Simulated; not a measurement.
# What r²SCAN and CCSD(T) cost for CH6SeSn

CH6SeSn (SMILES [SeH][CH2][SnH3]) has 9 atoms, and is taken here as neutral and with spin multiplicity 1. A run at the CCSD(T)/def2-SVP level (102 basis functions) took 12 s, on 2 threads of an Arm Neoverse V1. Every run below took under a minute.

Neighbour distances include: Sn–C 2.16 Å, C–Se 1.95 Å, Sn–H 1.71 to 1.72 Å, Se–H 1.47 Å. Single points, computed with an electronic-structure code. Settings: core potential. Each one ran with 2 threads of an Arm Neoverse V1.

| Method | Basis | Energy (hartree) | Correlation energy (hartree) | Wall time | Notes |
| --- | --- | --- | --- | --- | --- |
| MP2 | def2-TZVPP (213 functions) | −2655.33073 | −0.79627 | 6.0 s | 14 frozen orbitals |
| CCSD(T) | def2-SVP (102 functions) | −2654.74266 | −0.56219 | 12 s | 14 frozen orbitals |

No cost ratio is given, since the runs differ in settings.

Another geometry was used too. Neighbour distances include: Sn–C 2.17 Å, C–Se 1.95 Å, Sn–H 1.65 to 1.66 Å, Se–H 1.44 Å. Single point, run with an electronic-structure code. Settings: def2-SVP (102 functions); no search from other starts; core potential. r²SCAN-D4 took 2.2 s on 2 threads of an Arm Neoverse V2. Result: energy −2657.24179 hartree, HOMO–LUMO gap 4.66 eV.

The CCSD(T)/def2-SVP run was launched with `dft run input.yaml --threads 2 --pin off --max-ram 5220MiB --events-out events.jsonl --progress --plain --runs-dir runs`.

Each time is the wall time of a single run on a host shared with other jobs, which makes it rough. The times of the program are those of a development build of December 2026. Unless noted, its times include a search for a lower state from other starts. The results hold for the settings shown, and need not be converged.
